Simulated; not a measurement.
# GeSiH3OF3 at 3 levels of theory: results, times and hardware

GeSiH3OF3 (SMILES [F][GeH2][O][SiH](F)F) has 9 atoms, and is taken here as neutral and with spin multiplicity 1. A run at the CCSD(T)/def2-SVP level (121 basis functions) needed 13 s, on 2 threads of an Intel Xeon 6975P-C (Granite Rapids). Every run below took under a minute.

Neighbour distances include: Ge–F 1.73 Å, Ge–O 1.77 Å, Si–F 1.61 Å, Si–O 1.63 Å. Single points, run with an electronic-structure code. Hardware for each run: 2 threads of an Intel Xeon 6975P-C (Granite Rapids).
- MP2 (def2-TZVPP, 256 functions; 18 frozen orbitals): 5.7 s; energy −2741.03109 hartree, correlation energy −1.34875 hartree
- CCSD(T) (def2-SVP, 121 functions; 18 frozen orbitals): 13 s; energy −2739.90559 hartree, correlation energy −1.09309 hartree

No cost ratio is given, since the runs differ in settings.

Another geometry was used too. Neighbour distances include: Ge–F 1.73 Å, Ge–O 1.72 Å, Si–F 1.59 Å, Si–O 1.60 Å. Single point, computed with an electronic-structure code. Settings: def2-SVP (121 functions); no search from other starts. r²SCAN-D4 took 1.1 s on 2 threads of an Intel Xeon 6975P-C (Granite Rapids). Result: energy −2742.43769 hartree, HOMO–LUMO gap 8.32 eV.

The CCSD(T)/def2-SVP run was launched with `dft run input.yaml --threads 2 --pin off --max-ram 5220MiB --events-out events.jsonl --progress --plain --runs-dir runs`.

Each time is the wall time of a single run on a shared host, where other jobs can slow it. The program was a development build of December 2026, and later builds may differ in speed. Unless noted, its times include a search for a lower state from other starts. The results hold for the settings shown, and need not be converged.
